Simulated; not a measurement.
# The cost of calculations on C8H20O2Si

C8H20O2Si has 31 atoms, and is taken here as neutral and with spin multiplicity 1. A run at the CCSD(T)/def2-SVP level (258 basis functions) needed 16 s, on one NVIDIA H100 GPU and 2 threads of an AMD EPYC 7R13 (Zen 3), building on an earlier run. Every run below took under a minute.

Neighbour distances include: Si–O 1.66 to 1.67 Å, Si–C 1.87 Å, C–O 1.42 to 1.43 Å, C–C 1.52 Å. Single points, run with an electronic-structure code. Settings: no search from other starts. Hardware for each run: one NVIDIA H100 GPU and 2 threads of an AMD EPYC 7R13 (Zen 3).

| Method | Basis | Energy (hartree) | Correlation energy (hartree) | HOMO–LUMO gap (eV) | Dipole (D) | Wall time | Notes |
| --- | --- | --- | --- | --- | --- | --- | --- |
| PBE-D4 | def2-SVP (258 functions) | −755.77082 | – | 6.34 | – | 6.5 s | started from an earlier run |
| r²SCAN-D4 | def2-TZVP (467 functions) | −756.85994 | – | 6.96 | – | 6.0 s | density fitting; started from an earlier run |
| HF | def2-SVP (258 functions) | −752.93385 | – | – | 1.50 | 4.2 s | unrestricted; also forces |
| PBE0-D4 | def2-SVP (258 functions) | −755.87087 | – | 8.68 | – | 6.0 s | started from an earlier run |
| MP2 | def2-TZVP (467 functions) | −755.51075 | −1.94701 | – | – | 6.5 s | 15 frozen orbitals; started from an earlier run |
| RPA@PBE | def2-TZVP (467 functions) | −756.65319 | −3.20705 | – | – | 6.5 s | 15 frozen orbitals; started from an earlier run |
| CCSD(T) | def2-SVP (258 functions) | −754.72906 | −1.79521 | – | – | 16 s | 15 frozen orbitals; started from an earlier run |

No ratio to PBE-D4/def2-SVP is drawn for the higher levels, because of different settings or a start from an earlier run.

The CCSD(T)/def2-SVP run was launched with `dft run in.yaml --threads 2 --pin off --events-out ev --progress --plain --max-ram 32768MiB --backend cuda --devices 0, --max-vram 18GiB`.

Times are wall-clock times, each measured once on a shared host, where other jobs can slow it. Other jobs may have used the GPU too. The times of the program are those of a development build of December 2026. Results belong to these settings; their convergence is not shown here.
